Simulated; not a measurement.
# The cost of calculations on C2H6GeSe

C2H6GeSe (SMILES [SeH][CH]1[CH2][GeH2]1) has 10 atoms, and is taken here as neutral and with spin multiplicity 1. A run at the CCSD(T)/def2-TZVPP level (242 basis functions) finished in 4.5 min, on 4 threads of an Arm Neoverse V1. Every run below took under five minutes.

Neighbour distances include: C–Se 1.93 Å, Ge–C 1.94 to 1.95 Å, C–C 1.53 Å, Se–H 1.47 Å. Single points, computed with an electronic-structure code. Each run used 4 threads of an Arm Neoverse V1.

| Method | Basis | Energy (hartree) | Correlation energy (hartree) | HOMO–LUMO gap (eV) | Dipole (D) | Wall time | Notes |
| --- | --- | --- | --- | --- | --- | --- | --- |
| PBE-D4 | def2-TZVPP (242 functions) | −4557.57161 | – | 3.97 | 1.37 | 3.0 s | also forces |
| r²SCAN-D4 | def2-TZVPP (242 functions) | −4558.28337 | – | 4.39 | 1.46 | 6.5 s | also forces |
| B3LYP-D4 | def2-TZVPP (242 functions) | −4558.44882 | – | 5.43 | 1.47 | 6.5 s | also forces |
| PBE0-D4 | def2-TZVPP (242 functions) | −4557.71464 | – | 5.86 | – | 3.9 s |  |
| ωB97X-V | def2-TZVPP (242 functions) | −4557.91745 | – | 10.10 | – | 11 s |  |
| B2PLYP | def2-TZVPP (242 functions) | −4557.52455 | – | – | – | 7.5 s | 20 frozen orbitals |
| MP2 | def2-QZVPP (472 functions) | −4555.96264 | −1.46984 | – | – | 33 s | 20 frozen orbitals |
| CCSD(T) | def2-TZVPP (242 functions) | −4555.34560 | −0.94582 | – | – | 4.5 min | 20 frozen orbitals |

On like hardware and at like settings, r²SCAN-D4/def2-TZVPP took about 2.2 times as long as PBE-D4/def2-TZVPP, and B3LYP-D4/def2-TZVPP about 2.2 times. No ratio to PBE-D4/def2-TZVPP is drawn for the other higher levels, since the runs differ in settings.

The CCSD(T)/def2-TZVPP run was launched with `dft run in.yaml --threads 4 --pin off --events-out ev --progress --plain --max-ram 10444MiB`.

Each time is the wall time of a single run on a host shared with other jobs, which makes it rough. The times of the program are those of a development build of December 2026. Unless noted, its times include a search for a lower state from other starts. The results hold for the settings shown, and need not be converged.
